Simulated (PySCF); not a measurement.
# C12H13NO2 at 3 levels of theory: results, times and hardware

C12H13NO2 (SMILES CCOC(=O)CC(C#N)c1ccccc1) has 28 atoms, and is taken here as neutral and with spin multiplicity 1. An NMR calculation at the B3LYP/pcSseg-1 level (320 basis functions) took 2.7 min in PySCF, on 1 thread of an Intel Xeon at 2.3 GHz.

Neighbour distances: C–O 1.20 to 1.43 Å, C–N 1.14 Å, C–C 1.38 to 1.54 Å, C–H 1.08 to 1.10 Å. NMR calculations, computed with PySCF 2.14.0 (with in-house routines). Settings: pcSseg-1 (320 functions); density fitting. Each one ran with 1 thread of an Intel Xeon at 2.3 GHz.
- PBE: 3.7 min; mean C shielding 76.9 ppm, mean H shielding 27.24 ppm, HOMO–LUMO gap 5.01 eV
- B3LYP: 2.7 min; mean C shielding 74.2 ppm, mean H shielding 27.46 ppm, HOMO–LUMO gap 6.50 eV
- PBE0: 2.6 min; mean C shielding 80.0 ppm, mean H shielding 27.30 ppm, HOMO–LUMO gap 6.92 eV

On like hardware and at like settings, PBE0 took about 0.72 times as long as PBE. A ratio under one can come from fewer iterations or a quieter host.

Times are wall-clock times, each measured once on a host shared with other jobs, which makes it rough. Results belong to these settings; their convergence is not shown here.
